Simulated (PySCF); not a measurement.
# How long does PBE0 take for C6HF3O2?

C6HF3O2 (SMILES C#CC1=C(F)OC(F)=C(F)O1) has 12 atoms, and is taken here as neutral and with spin multiplicity 1. A TDDFT calculation at the PBE0/def2-SVPD level (243 basis functions) finished in 74 s in PySCF, on 1 thread of an Arm Neoverse V1. Every run below took under five minutes.

Neighbour distances: C–F 1.32 to 1.33 Å, C–O 1.37 to 1.40 Å, C–C 1.20 to 1.41 Å, C–H 1.05 Å. TDDFT calculations with polarisability, computed with PySCF 2.14.0 (with in-house routines). Settings: density fitting. Each run used 1 thread of an Arm Neoverse V1.

| Method | Basis | Lowest singlet excitation (eV) | HOMO–LUMO gap (eV) | Wall time | Notes |
| --- | --- | --- | --- | --- | --- |
| HCTH407 | ANO-RCC-VDZP (159 functions) | 3.53 | 3.03 | 2.0 min | 3 singlets and 5 triplets; Tamm–Dancoff; also fields on a grid |
| PBE0 | def2-SVPD (243 functions) | 4.00 | 5.10 | 74 s | 6 singlets and 2 triplets |

No ratio is drawn from the two times, since the runs differ in settings.

Times are wall-clock times, each measured once on a host shared with other jobs, which makes it rough. Results belong to these settings; their convergence is not shown here.
